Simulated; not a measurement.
InAlBi2: results and run times by method

The system is a crystal of composition InAlBi2. A run at the HSE06 level (4 atoms, 4×4×4 k mesh) finished in 95 s, on 4 threads of an Arm Neoverse N1.

Cell: 4 atoms, space group R3m, edges of 8.033 Å, angles of 33.6°, 35.35 Å³ per atom. Single points with forces and stress, computed with an electronic-structure code. Settings: no spin polarisation.

Method  Basis        k mesh  Gap (eV)  Pressure (GPa)  Largest force (eV/Å)  Wall time  Hardware                    Notes
PBE     PAW, 420 eV  6×6×6   none      1.4             0.074                 16 s       2 threads, Arm Neoverse V1  also bands on a path and fields on a grid
PBEsol  PAW, 420 eV  4×4×4   none      −0.3            0.057                 3.3 s      4 threads, Arm Neoverse N1
r²SCAN  PAW, 500 eV  6×6×6   none      0.0             0.002                 20 s       2 threads, Arm Neoverse V1  also bands on a path and fields on a grid
HSE06   PAW, 420 eV  4×4×4   none      0.0             0.018                 95 s       4 threads, Arm Neoverse N1

On like hardware and at like settings, HSE06 took about 29 times as long as PBEsol. No ratio to PBEsol is drawn for r²SCAN, since the runs differ in hardware and settings.

Starting cell: 4 atoms, space group R3m, edges of 7.968 Å, angles of 33.6°, 34.43 Å³ per atom. Relaxation of cell and atoms, run with an electronic-structure code. Settings: plane waves to 500 eV with PAW; a 12×12×12 k mesh; no spin polarisation. r²SCAN took 14 min on 1 thread of an Arm Neoverse V1. Result: relaxed volume 35.32 Å³/atom, no gap.

The HSE06 run was launched with:
    dft run input.yaml --threads 4 --pin off --max-ram 3686MiB --backend cpu --events-out ev --progress --plain --runs-dir out

Each time is the wall time of a single run on a shared host, where other jobs can slow it. The times of the program are those of a development build of December 2026. The results hold for the settings shown, and need not be converged.
